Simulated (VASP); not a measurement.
# Timings for Zr3CuO4: PBE and r²SCAN

The system is a crystal of composition Zr3CuO4. A run at the r²SCAN level (8 atoms, 8×8×8 k mesh) finished in 25 min in VASP, with 1 MPI rank on an Intel Xeon.

Cell: 8 atoms, space group I4/mmm, edges of 5.715 Å, angles of 108.2°, 108.2° and 111.9°, 17.93 Å³ per atom. Single points with forces and stress, computed with VASP 6.6.1. Settings: an 8×8×8 k mesh; no spin polarisation. Hardware for each run: 1 MPI rank on an Intel Xeon.
- PBE (plane waves to 600 eV with PAW (Cu, O, Zr_sv); also fields on a grid): 7.1 min; no gap, pressure 0.1 GPa, largest force 0.012 eV/Å
- r²SCAN (plane waves to 660 eV with PAW (Cu, O, Zr_sv)): 25 min; no gap, pressure −1.7 GPa, largest force 0.101 eV/Å

No ratio is drawn from the two times, since the runs differ in settings. The time of r²SCAN includes a first step with PBE, which took 7.0 min.

Each step of the r²SCAN run was launched with `mpirun -np 1 vasp_std > vasp.out`.

Each time is the wall time of a single run on a host shared with other jobs, which makes it rough. Results belong to these settings; their convergence is not shown here.
